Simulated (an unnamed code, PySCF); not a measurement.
C2H11ClSi3: results and run times by method

C2H11ClSi3 (SMILES CC[Si]([SiH3])([SiH3])Cl) has 17 atoms, and is taken here as neutral and with spin multiplicity 1. A run at the CCSD(T)/def2-SVP level (155 basis functions) finished in 29 s in the unnamed code, on 4 threads of an Arm Neoverse V1.

Neighbour distances include: Si–Cl 2.11 Å, Si–Si 2.35 Å, Si–C 1.89 Å, C–C 1.53 Å. Single points, computed with the unnamed code. Each run used 4 threads of an Arm Neoverse V1.

Method   Basis                       Energy (hartree)  Correlation energy (hartree)  Wall time  Notes
MP2      def2-TZVPP (384 functions)  −1409.48811       −0.92105                      14 s       22 frozen orbitals
CCSD(T)  def2-SVP (155 functions)    −1408.85988       −0.84471                      29 s       22 frozen orbitals

No cost ratio is given, since the runs differ in settings.

Another geometry was used too. Neighbour distances include: Si–Cl 2.08 Å, Si–Si 2.34 Å, Si–C 1.93 Å, C–C 1.52 Å. NMR calculation with field gradients, run with PySCF 2.14.0 (with in-house routines). Settings: 6-311G** (206 functions); density fitting; mPW1PW91. Result: mean C shielding 174.3 ppm, mean H shielding 29.54 ppm, HOMO–LUMO gap 7.11 eV.

Another geometry was used too. Neighbour distances include: Si–Cl 2.08 Å, Si–Si 2.34 Å, Si–C 1.92 Å, C–C 1.52 Å. Single point, run with the unnamed code. Settings: def2-SVP (155 functions); no search from other starts. r²SCAN-D4 took 3.0 s on 4 threads of an Arm Neoverse V1. Result: energy −1410.92062 hartree.

The CCSD(T)/def2-SVP run was launched with:
    dft run input.yaml --threads 4 --pin off --max-ram 7830MiB --events-out events.jsonl --progress --plain --runs-dir runs

Each time is the wall time of a single run on a shared host, where other jobs can slow it. The times of the unnamed code are those of a development build of December 2026. Unless noted, its times include a search for a lower state from other starts. The results hold for the settings shown, and need not be converged.
